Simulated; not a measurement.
# C8H16O: results and run times by method

C8H16O (SMILES CCCCCCCC=O) has 25 atoms, and is taken here as neutral and with spin multiplicity 1. A run at the CCSD(T)/def2-TZVPP level (503 basis functions) needed 75 s, on one NVIDIA H100 GPU and 4 threads of an AMD EPYC 7R13 (Zen 3). Every run below took under five minutes.

Neighbour distances: C–O 1.20 Å, C–C 1.50 to 1.53 Å, C–H 1.09 to 1.11 Å. Single points, computed with an electronic-structure code. Hardware for each run: one NVIDIA H100 GPU and 4 threads of an AMD EPYC 7R13 (Zen 3).

| Method | Basis | Energy (hartree) | Correlation energy (hartree) | HOMO–LUMO gap (eV) | Dipole (D) | Wall time | Notes |
| --- | --- | --- | --- | --- | --- | --- | --- |
| LDA | def2-TZVPP (503 functions) | −386.33554 | – | 3.76 | – | 3.8 s |  |
| revPBE-D4 | def2-TZVPP (503 functions) | −389.79247 | – | 3.95 | – | 2.7 s |  |
| B97M-V | def2-TZVPP (503 functions) | −389.84563 | – | 4.74 | – | 5.5 s |  |
| r²SCAN-D4 | def2-TZVPP (503 functions) | −389.62350 | – | 4.46 | 2.81 | 4.5 s | also forces |
| HSE06-D4 | def2-TZVPP (503 functions) | −389.37663 | – | 5.89 | – | 4.9 s |  |
| PBE0-D4 | def2-TZVPP (503 functions) | −389.40126 | – | 6.69 | – | 4.0 s |  |
| ωB97X-V | def2-TZVPP (503 functions) | −389.74740 | – | 11.55 | – | 7.0 s |  |
| PBE-QIDH | def2-TZVPP (503 functions) | −389.33385 | – | – | – | 5.0 s | 9 frozen orbitals |
| MP2 | def2-QZVPP (993 functions) | −389.00233 | −1.71487 | – | – | 16 s | 9 frozen orbitals |
| RPA@PBE | def2-TZVPP (503 functions) | −389.84307 | −2.66241 | – | – | 5.5 s | 9 frozen orbitals |
| CCSD(T) | def2-TZVPP (503 functions) | −389.03043 | −1.76098 | – | – | 75 s | 9 frozen orbitals |

No ratio to LDA/def2-TZVPP is drawn for the higher levels, because of different settings or a GPU on a shared host.

The CCSD(T)/def2-TZVPP run was launched with `dft run in.yaml --threads 4 --pin off --events-out ev --progress --plain --max-ram 41984MiB --backend cuda --devices 0, --max-vram 37GiB`.

Times are wall-clock times, each measured once on a shared host, where other jobs can slow it. Other jobs may have used the GPU too. The program was a development build of December 2026, and later builds may differ in speed. Unless noted, its times include a search for a lower state from other starts. Results belong to these settings; their convergence is not shown here.
